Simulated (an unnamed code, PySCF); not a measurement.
# How long does CCSD(T) take for C4H7BN2S?

C4H7BN2S (SMILES NB(N)c1cccs1) has 15 atoms, and is taken here as neutral and with spin multiplicity 1. A run at the CCSD(T)/def2-SVP level (151 basis functions) needed 38 s in the unnamed code, on 4 threads of an Arm Neoverse V2.

Neighbour distances include: C–S 1.72 to 1.74 Å, C–C 1.38 to 1.42 Å, B–N 1.42 Å, B–C 1.57 Å. Single points, computed with the unnamed code. Each run used 4 threads of an Arm Neoverse V2.

| Method | Basis | Energy (hartree) | Correlation energy (hartree) | Wall time | Notes |
| --- | --- | --- | --- | --- | --- |
| MP2 | def2-TZVPP (357 functions) | −688.20744 | −1.33269 | 12 s | 12 frozen orbitals |
| CCSD(T) | def2-SVP (151 functions) | −687.58146 | −1.17362 | 38 s | 12 frozen orbitals |

No cost ratio is given, since the runs differ in settings.

Another geometry was used too. Neighbour distances include: C–S 1.72 to 1.74 Å, B–N 1.40 to 1.41 Å, C–C 1.36 to 1.41 Å, B–C 1.56 Å. NMR calculation with fields on a grid, run with PySCF 2.14.0 (with in-house routines). Settings: 6-31++G** (190 functions); density fitting; ωB97X. Result: mean C shielding 69.9 ppm, mean H shielding 27.34 ppm, HOMO–LUMO gap 10.06 eV.

Another geometry was used too. Neighbour distances include: C–S 1.72 to 1.74 Å, C–C 1.36 to 1.41 Å, B–N 1.40 Å, B–C 1.56 Å. Single point, run with the unnamed code. Settings: def2-SVP (151 functions); no search from other starts. r²SCAN-D4 took 2.1 s on 4 threads of an Arm Neoverse V2. Result: energy −688.74769 hartree.

The CCSD(T)/def2-SVP run was launched with `dft run input.yaml --threads 4 --pin off --max-ram 7830MiB --events-out events.jsonl --progress --plain --runs-dir runs`.

Each time is the wall time of a single run on a shared host, where other jobs can slow it. The unnamed code was a development build of December 2026, and later builds may differ in speed. Unless noted, its times include a search for a lower state from other starts. Results belong to these settings; their convergence is not shown here.
